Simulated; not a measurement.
# What BHLYP and B2PLYP cost for C7H17N

C7H17N (SMILES CCCCNC(C)C) has 25 atoms, and is taken here as neutral and with spin multiplicity 3, which need not be its ground state. A run at the B2PLYP/aug-cc-pVDZ level (337 basis functions) took 43 s, on one NVIDIA H100 GPU and 4 threads of an AMD EPYC 7R13 (Zen 3). Every run below took under a minute.

Neighbour distances: C–N 1.45 Å, C–C 1.52 to 1.53 Å, N–H 1.01 Å, C–H 1.09 to 1.10 Å. Single point with forces, computed with an electronic-structure code. Settings: aug-cc-pVDZ (337 functions); unrestricted. B2PLYP (8 frozen orbitals) took 43 s on one NVIDIA H100 GPU and 4 threads of an AMD EPYC 7R13 (Zen 3). Result: energy −331.18148 hartree.

Another geometry was used too. Neighbour distances: C–N 1.81 to 1.82 Å, C–C 1.90 Å, N–H 1.27 Å. No bond of normal length joins its 21 pieces, which come within 1.36 Å. The geometry need not be a minimum. Single point with forces, computed with an electronic-structure code. Settings: def2-SVPD (296 functions); restricted open-shell. BHLYP-D3(BJ)-ATM took 11 s on one NVIDIA H100 GPU and 4 threads of an AMD EPYC 7R13 (Zen 3). Result: energy −330.29741 hartree, dipole 0.75 D.

The B2PLYP/aug-cc-pVDZ run was launched with `dft run in.yaml --threads 4 --pin off --events-out ev --progress --plain --max-ram 66560MiB --backend cuda --devices 0, --max-vram 37GiB`.

Times are wall-clock times, each measured once on a host shared with other jobs, which makes it rough. Other jobs may have used the GPU too. The times of the program are those of a development build of December 2026. Unless noted, its times include a search for a lower state from other starts. The results hold for the settings shown, and need not be converged.
